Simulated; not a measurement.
# What PBE and CCSD(T) cost for CH9NSSi2

CH9NSSi2 (SMILES NC[SiH]([SiH3])S) has 14 atoms, and is taken here as neutral and with spin multiplicity 1. A run at the CCSD(T)/def2-TZVPP level (314 basis functions) finished in 7.0 s, on one NVIDIA H100 GPU and 2 threads of an AMD EPYC 7R13 (Zen 3). Every run below took under ten seconds.

Neighbour distances include: Si–S 2.15 Å, Si–Si 2.34 Å, Si–C 1.88 Å, C–N 1.45 Å. Single points, run with an electronic-structure code. Hardware for each run: one NVIDIA H100 GPU and 2 threads of an AMD EPYC 7R13 (Zen 3).

| Method | Basis | Energy (hartree) | Correlation energy (hartree) | HOMO–LUMO gap (eV) | Dipole (D) | Wall time | Notes |
| --- | --- | --- | --- | --- | --- | --- | --- |
| PBE-D4 | def2-TZVPP (314 functions) | −1074.95172 | – | 4.52 | 2.05 | 3.2 s | also forces |
| r²SCAN-D4 | def2-TZVPP (314 functions) | −1075.40733 | – | 5.09 | 2.12 | 3.7 s | also forces |
| PBE0-D4 | def2-TZVPP (314 functions) | −1075.05581 | – | 6.79 | – | 3.0 s |  |
| ωB97M-V | def2-TZVPP (314 functions) | −1075.41789 | – | 10.82 | 2.09 | 7.0 s | also forces |
| ωB97X-V | def2-TZVPP (314 functions) | −1075.36439 | – | 11.23 | – | 5.0 s |  |
| B2PLYP | def2-TZVPP (314 functions) | −1075.08348 | – | – | – | 4.0 s | 17 frozen orbitals |
| MP2 | def2-QZVPP (594 functions) | −1073.96389 | −0.88324 | – | – | 6.5 s | 17 frozen orbitals |
| CCSD(T) | def2-TZVPP (314 functions) | −1073.97779 | −0.93091 | – | – | 7.0 s | 17 frozen orbitals |

No ratio to PBE-D4/def2-TZVPP is drawn for the higher levels, because of different settings or a GPU on a shared host.

The CCSD(T)/def2-TZVPP run was launched with `dft run in.yaml --threads 2 --pin off --events-out ev --progress --plain --max-ram 20480MiB --backend cuda --devices 0, --max-vram 18GiB`.

Times are wall-clock times, each measured once on a host shared with other jobs, which makes it rough. Other jobs may have used the GPU too. The times of the program are those of a development build of December 2026. Unless noted, its times include a search for a lower state from other starts. Results belong to these settings; their convergence is not shown here.
